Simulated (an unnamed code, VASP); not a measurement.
# SrCN2 at 2 levels of theory: results, times and hardware

The system is a crystal of composition SrCN2. A relaxation of cell and atoms at the r²SCAN level (4 atoms, 9×9×9 k mesh) needed 34 s in the unnamed code, on 1 thread of an AMD EPYC 9R45 (Zen 5).

Starting cell: 4 atoms, space group R-3m, edges of 5.556 Å, angles of 42.2°, 17.52 Å³ per atom. Relaxation of cell and atoms, computed with the unnamed code. Settings: plane waves to 500 eV with PAW; a 9×9×9 k mesh; no spin polarisation. r²SCAN took 34 s on 1 thread of an AMD EPYC 9R45 (Zen 5). Result: relaxed volume 17.19 Å³/atom, gap 3.58 eV.

The cell is the same as at the start above. Single point with forces and stress, run with VASP 6.6.1. Settings: plane waves to 600 eV with PAW (C, N, Sr_sv); a 6×6×6 k mesh; no spin polarisation; PBE. Result: gap 3.21 eV, pressure 0.3 GPa, largest force 0.088 eV/Å.

The r²SCAN run was launched with `dft run input.yaml --threads 1 --pin off --max-ram 2560MiB --backend cpu --events-out ev --progress --plain --runs-dir out`.

Times are wall-clock times, each measured once on a shared host, where other jobs can slow it. The unnamed code was a development build of December 2026, and later builds may differ in speed. Gaps are read on the k mesh, which can miss the band edges. The results hold for the settings shown, and need not be converged.
